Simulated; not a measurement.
# The cost of calculations on SnSi2HCl

SnSi2HCl has 5 atoms, and is taken here as neutral and with spin multiplicity 3, which need not be its ground state. A run at the r²SCAN-D4/def2-SVP level (85 basis functions) took 2.9 s, on 1 thread of an AMD EPYC 9R45 (Zen 5). Every run below took under ten seconds.

Neighbour distances: Sn–Cl 2.44 Å, Sn–Si 2.66 Å, Si–Si 2.21 Å. No bond of normal length joins SnSi2Cl and H, which come within 2.14 Å. Single points, computed with an electronic-structure code. Settings: unrestricted. Each one ran with 1 thread of an AMD EPYC 9R45 (Zen 5).

| Method | Basis | Energy (hartree) | Wall time | Notes |
| --- | --- | --- | --- | --- |
| r²SCAN-D4 | def2-SVP (85 functions) | −1253.66950 | 2.9 s | no search from other starts; core potential |
| HF | STO-3G (55 functions) | −6989.51644 | 4.2 s |  |

No cost ratio is given, since the runs differ in settings.

The r²SCAN-D4/def2-SVP run was launched with `dft run input.yaml --threads 1 --pin off --max-ram 2610MiB --events-out events.jsonl --progress --plain --runs-dir runs`.

Each time is the wall time of a single run on a host shared with other jobs, which makes it rough. The program was a development build of December 2026, and later builds may differ in speed. Unless noted, its times include a search for a lower state from other starts. The results hold for the settings shown, and need not be converged.
